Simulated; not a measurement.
# CTi at 13 levels of theory: results, times and hardware

CTi has 2 atoms, and is taken here with a charge of +1 and with spin multiplicity 4, which need not be its ground state. A run at the full CI/def2-SVP level (45 basis functions) finished in 86 s, on one NVIDIA H100 GPU and 2 threads of an AMD EPYC 7R13 (Zen 3).

Neighbour distances: Ti–C 1.62 Å. Single points, run with an electronic-structure code.

| Method | Basis | Energy (hartree) | Correlation energy (hartree) | Wall time | Hardware | Notes |
| --- | --- | --- | --- | --- | --- | --- |
| PBE | def2-SVP (45 functions) | −886.64109 | – | 7.5 s | 1 thread, AMD EPYC 7R13 (Zen 3) | unrestricted |
| r²SCAN | def2-SVP (45 functions) | −886.86312 | – | 27 s | 1 thread, AMD EPYC 7R13 (Zen 3) | unrestricted |
| HF | def2-SVP (45 functions) | −885.68815 | – | 2.6 s | 1 thread, AMD EPYC 7R13 (Zen 3) | unrestricted |
| B3LYP | def2-SVP (45 functions) | −886.92374 | – | 3.4 s | 1 thread, AMD EPYC 7R13 (Zen 3) | unrestricted |
| PBE0 | def2-SVP (45 functions) | −886.66195 | – | 4.2 s | 1 thread, AMD EPYC 7R13 (Zen 3) | unrestricted |
| ωB97M-V | def2-SVP (45 functions) | −886.83889 | – | 12 s | 1 thread, AMD EPYC 7R13 (Zen 3) | unrestricted |
| B2PLYP | def2-SVP (45 functions) | −886.61791 | – | 7.5 s | 1 thread, AMD EPYC 7R13 (Zen 3) | 10 frozen orbitals; unrestricted |
| RPA@PBE | def2-SVP (45 functions) | −885.95938 | −0.30534 | 12 s | 1 thread, AMD EPYC 7R13 (Zen 3) | 10 frozen orbitals; unrestricted |
| CCSD(T) | def2-SVP (45 functions) | −885.87478 | −0.19960 | 16 s | 1 thread, AMD EPYC 7R13 (Zen 3) | 10 frozen orbitals; restricted open-shell |
| CCSD(T) | def2-TZVPP (95 functions) | −886.06320 | −0.23117 | 1.8 min | 1 thread, AMD EPYC 7R13 (Zen 3) | 10 frozen orbitals; restricted open-shell; also forces |
| CCSDT(Q) | def2-SVP (45 functions) | −885.87684 | −0.20166 | 39 s | 1 thread, AMD EPYC 7R13 (Zen 3) | 10 frozen orbitals; restricted open-shell |
| CCSDTQ | def2-SVP (45 functions) | −885.87719 | −0.20200 | 42 s | 1 × NVIDIA H100 + 2 threads, AMD EPYC 7R13 (Zen 3) | 10 frozen orbitals; restricted open-shell |
| full CI | def2-SVP (45 functions) | −885.87725 | – | 86 s | 1 × NVIDIA H100 + 2 threads, AMD EPYC 7R13 (Zen 3) | 10 frozen orbitals; restricted open-shell |

No ratio to PBE/def2-SVP is drawn for the higher levels, because of different hardware or settings or searches for a lower state. ⟨S²⟩ of the unrestricted determinant reaches 4.17, against 3.75 for a pure spin state. CCSDTQ/def2-SVP lies 2.41 millihartree below CCSD(T)/def2-SVP. The T1 diagnostic reaches 0.046, so coupled cluster is less dependable here than usual. A busy host probably lengthened the runs of r²SCAN/def2-SVP and PBE0/def2-SVP.

Another geometry was used too. Neighbour distances: Ti–C 2.00 Å. Single points, computed with an electronic-structure code.

| Method | Basis | Energy (hartree) | Correlation energy (hartree) | Wall time | Hardware | Notes |
| --- | --- | --- | --- | --- | --- | --- |
| PBE | def2-SVP (45 functions) | −886.64359 | – | 48 s | 1 thread, Arm Neoverse V1 | unrestricted |
| MP2 | def2-SVPD (54 functions) | −885.80612 | −0.09610 | 12 s | 1 thread, Arm Neoverse V1 | 10 frozen orbitals; restricted open-shell |
| CCSD(T) | def2-TZVPP (95 functions) | −886.08367 | −0.16986 | 59 s | 1 × NVIDIA H100 + 2 threads, AMD EPYC 7R13 (Zen 3) | 10 frozen orbitals; unrestricted |

No ratio to PBE/def2-SVP is drawn for MP2/def2-SVPD or CCSD(T)/def2-TZVPP, since the runs differ in hardware or settings. ⟨S²⟩ of the unrestricted determinant reaches 4.63, against 3.75 for a pure spin state. The T1 diagnostic reaches 0.094, so coupled cluster is less dependable here than usual. A busy host probably lengthened the run of CCSD(T)/def2-TZVPP.

The full CI/def2-SVP run was launched with `dft run in.yaml --threads 2 --pin off --events-out ev --progress --plain --max-ram 16896MiB --backend cuda --devices 0, --max-vram 18GiB`.

Times are wall-clock times, each measured once on a shared host, where other jobs can slow it. Other jobs may have used the GPU too. The times of the program are those of a development build of December 2026. Unless noted, its times include a search for a lower state from other starts. The results hold for the settings shown, and need not be converged.
